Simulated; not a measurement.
# C4H11ClSi: results and run times by method

C4H11ClSi (SMILES CC(C)[SiH](C)Cl) has 17 atoms, and is taken here as neutral and with spin multiplicity 1. A run at the r²SCAN-D4/def2-SVP level (147 basis functions) took 3.9 s, on 2 threads of an Arm Neoverse V2. Every run below took under ten seconds.

Neighbour distances include: Si–Cl 2.03 Å, Si–C 1.90 to 1.91 Å, C–C 1.53 Å, Si–H 1.47 Å. Single points, computed with an electronic-structure code. Each one ran with 2 threads of an Arm Neoverse V2.

| Method | Basis | Energy (hartree) | Wall time | Notes |
| --- | --- | --- | --- | --- |
| r²SCAN-D4 | def2-SVP (147 functions) | −908.30357 | 3.9 s | no search from other starts |
| HF | STO-3G (49 functions) | −896.32138 | 0.26 s |  |

No cost ratio is given, since the runs differ in settings.

The r²SCAN-D4/def2-SVP run was launched with `dft run input.yaml --threads 2 --pin off --max-ram 4350MiB --events-out events.jsonl --progress --plain --runs-dir runs`.

Times are wall-clock times, each measured once on a host shared with other jobs, which makes it rough. The program was a development build of December 2026, and later builds may differ in speed. Unless noted, its times include a search for a lower state from other starts. The results hold for the settings shown, and need not be converged.
